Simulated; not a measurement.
# How long does MP2 take for C11H14Zr?

C11H14Zr has 26 atoms, and is taken here as neutral and with spin multiplicity 1. A run at the MP2/def2-SVP level (255 basis functions) finished in 10 s, on 4 threads of an Arm Neoverse V2, building on an earlier run. Every run below took under a minute.

Neighbour distances: Zr–C 2.24 to 2.53 Å, C–C 1.42 to 1.43 Å, Zr–H 1.86 to 2.43 Å, C–H 1.09 to 1.13 Å. Single points, run with an electronic-structure code. Settings: no search from other starts; core potential; started from an earlier run. Each run used 4 threads of an Arm Neoverse V2.

| Method | Basis | Energy (hartree) | Correlation energy (hartree) | HOMO–LUMO gap (eV) | Dipole (D) | Wall time | Notes |
| --- | --- | --- | --- | --- | --- | --- | --- |
| PBE-D4 | def2-TZVP (465 functions) | −474.31886 | – | 3.67 | 1.61 | 16 s | also forces |
| revPBE-D4 | def2-TZVP (465 functions) | −474.84377 | – | 3.71 | – | 13 s |  |
| r²SCAN-D4 | def2-TZVP (465 functions) | −474.63555 | – | 4.08 | – | 26 s |  |
| BHLYP-D4 | def2-TZVP (465 functions) | −474.50404 | – | 7.81 | – | 29 s |  |
| PBE0-D4 | def2-TZVP (465 functions) | −474.34776 | – | 5.74 | – | 28 s |  |
| MP2 | def2-SVP (255 functions) | −472.71824 | −1.79593 | – | – | 10 s | 11 frozen orbitals |

No ratio to PBE-D4/def2-TZVP is drawn for the higher levels, since the runs differ in settings.

The MP2/def2-SVP run was launched with `dft run in.yaml --threads 4 --pin off --events-out ev --progress --plain --max-ram 6963MiB`.

Times are wall-clock times, each measured once on a shared host, where other jobs can slow it. The times of the program are those of a development build of December 2026. The results hold for the settings shown, and need not be converged.
